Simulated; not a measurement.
# What LDA and CCSD(T) cost for CH4AlGaOS

CH4AlGaOS (SMILES [AlH2][O][GaH][CH]=S) has 9 atoms, and is taken here as neutral and with spin multiplicity 1. A run at the CCSD(T)/def2-TZVPP level (250 basis functions) needed 2.4 min, on 4 threads of an Intel Xeon Platinum 8488C (Sapphire Rapids). Every run below took under five minutes.

Neighbour distances include: Ga–O 1.77 Å, Ga–C 1.98 Å, C–S 1.61 Å, Al–O 1.68 Å. Single points, computed with an electronic-structure code. Each one ran with 4 threads of an Intel Xeon Platinum 8488C (Sapphire Rapids).

| Method | Basis | Energy (hartree) | Correlation energy (hartree) | HOMO–LUMO gap (eV) | Dipole (D) | Wall time | Notes |
| --- | --- | --- | --- | --- | --- | --- | --- |
| LDA | def2-TZVPP (250 functions) | −2674.94228 | – | 1.18 | – | 2.0 s |  |
| revPBE-D4 | def2-TZVPP (250 functions) | −2681.02612 | – | 1.30 | – | 2.7 s |  |
| B97M-V | def2-TZVPP (250 functions) | −2680.76768 | – | 1.66 | – | 8.5 s |  |
| r²SCAN-D4 | def2-TZVPP (250 functions) | −2681.18641 | – | 1.53 | 0.71 | 4.3 s | also forces |
| HSE06-D4 | def2-TZVPP (250 functions) | −2680.65544 | – | 2.56 | – | 4.8 s |  |
| PBE0-D4 | def2-TZVPP (250 functions) | −2680.67543 | – | 3.34 | – | 4.3 s |  |
| ωB97X-V | def2-TZVPP (250 functions) | −2680.99514 | – | 7.82 | – | 8.5 s |  |
| PBE-QIDH | def2-TZVPP (250 functions) | −2680.14442 | – | – | – | 8.0 s | 21 frozen orbitals |
| MP2 | def2-QZVPP (463 functions) | −2679.09540 | −1.16258 | – | – | 27 s | 21 frozen orbitals |
| RPA@PBE | def2-TZVPP (250 functions) | −2679.19466 | −1.41152 | – | – | 6.5 s | 21 frozen orbitals |
| CCSD(T) | def2-TZVPP (250 functions) | −2678.80568 | −0.93742 | – | – | 2.4 min | 21 frozen orbitals |

At the same numerical settings on the same kind of machine, PBE-QIDH/def2-TZVPP took about 4.1 times as long as LDA/def2-TZVPP, RPA@PBE/def2-TZVPP about 3.3 times and CCSD(T)/def2-TZVPP about 75 times. No ratio to LDA/def2-TZVPP is drawn for r²SCAN-D4/def2-TZVPP or MP2/def2-QZVPP, since the runs differ in settings.

The CCSD(T)/def2-TZVPP run was launched with `dft run in.yaml --threads 4 --pin off --events-out ev --progress --plain --max-ram 10444MiB`.

Times are wall-clock times, each measured once on a host shared with other jobs, which makes it rough. The program was a development build of December 2026, and later builds may differ in speed. Unless noted, its times include a search for a lower state from other starts. Results belong to these settings; their convergence is not shown here.
